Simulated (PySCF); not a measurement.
# The cost of calculations on C4H7NSi

C4H7NSi has 13 atoms, and is taken here as neutral and with spin multiplicity 1. An NMR calculation at the PBE0/pcSseg-1 level (144 basis functions) took 19 s in PySCF, on 1 thread of an Arm Neoverse V1. Every run below took under a minute.

Neighbour distances include: Si–N 1.67 Å, Si–C 1.84 to 1.92 Å, C–C 1.32 to 1.45 Å, Si–H 1.61 Å. No bond of normal length joins C4H6NSi and H, which come within 1.31 Å. TDDFT calculation with polarisability and fields on a grid, run with PySCF 2.14.0 (with in-house routines). Settings: def2-SVPD (180 functions); density fitting. CAM-B3LYP (5 singlets and 2 triplets) took 27 s on 1 thread of an Arm Neoverse V1. Result: lowest singlet excitation 4.10 eV, HOMO–LUMO gap 7.29 eV.

The geometry is the same as above. NMR calculation with field gradients and fields on a grid, computed with PySCF 2.14.0 (with in-house routines). Settings: pcSseg-1 (144 functions); density fitting. PBE0 took 19 s on 1 thread of an Arm Neoverse V1. Result: mean C shielding 40.1 ppm, mean H shielding 25.08 ppm, HOMO–LUMO gap 4.95 eV.

Each time is the wall time of a single run on a shared host, where other jobs can slow it. The results hold for the settings shown, and need not be converged.
